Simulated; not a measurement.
# Mo2B2: results and run times by method

Mo2B2 has 4 atoms, and is taken here with a charge of −1 and with spin multiplicity 2. A run at the PBE0-D4/def2-TZVPD level (154 basis functions) needed 6.0 s, on 4 threads of an Arm Neoverse V1, building on an earlier run.

Neighbour distances: Mo–Mo 2.23 Å, Mo–B 1.98 Å. Single points, run with an electronic-structure code. Settings: def2-TZVPD (154 functions); unrestricted; no search from other starts; core potential; started from an earlier run. Hardware for each run: 4 threads of an Arm Neoverse V1.
- PBE-D4: 8.5 s; energy −186.01341 hartree
- r²SCAN-D4: 11 s; energy −186.03864 hartree
- PBE0-D4: 6.0 s; energy −185.89049 hartree

No ratio to PBE-D4 is drawn for r²SCAN-D4 or PBE0-D4, because of a start from an earlier run. The highest filled level lies above zero in at least one run, where the extra charge is then held only by the finite basis. ⟨S²⟩ of the unrestricted determinant reaches 1.10, against 0.75 for a pure spin state.

The PBE0-D4 run was launched with `dft run in.yaml --threads 4 --pin off --events-out ev --progress --plain --max-ram 3916MiB`.

Each time is the wall time of a single run on a shared host, where other jobs can slow it. The times of the program are those of a development build of December 2026. The results hold for the settings shown, and need not be converged.
